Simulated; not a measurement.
# CAlOSi: results and run times by method

CAlOSi (SMILES [C]1=[Si]2[O][Al]12) has 4 atoms, and is taken here as neutral and with spin multiplicity 2. A run at the r²SCAN-D4/def2-SVP level (64 basis functions) finished in 5.1 s, on 1 thread of an Arm Neoverse V1. Every run below took under ten seconds.

Neighbour distances include: Al–Si 2.48 Å, Si–O 1.66 Å, Al–O 1.71 Å, Si–C 1.83 Å. Single points, run with an electronic-structure code. Settings: unrestricted. Each run used 1 thread of an Arm Neoverse V1.

| Method | Basis | Energy (hartree) | Wall time | Notes |
| --- | --- | --- | --- | --- |
| r²SCAN-D4 | def2-SVP (64 functions) | −644.76944 | 5.1 s | no search from other starts |
| HF | STO-3G (28 functions) | −635.70027 | 1.3 s |  |

No ratio is drawn from the two times, since the runs differ in settings. ⟨S²⟩ of the unrestricted determinant reaches 1.78, against 0.75 for a pure spin state.

The r²SCAN-D4/def2-SVP run was launched with `dft run input.yaml --threads 1 --pin off --max-ram 2610MiB --events-out events.jsonl --progress --plain --runs-dir runs`.

Times are wall-clock times, each measured once on a shared host, where other jobs can slow it. The times of the program are those of a development build of December 2026. Unless noted, its times include a search for a lower state from other starts. The results hold for the settings shown, and need not be converged.
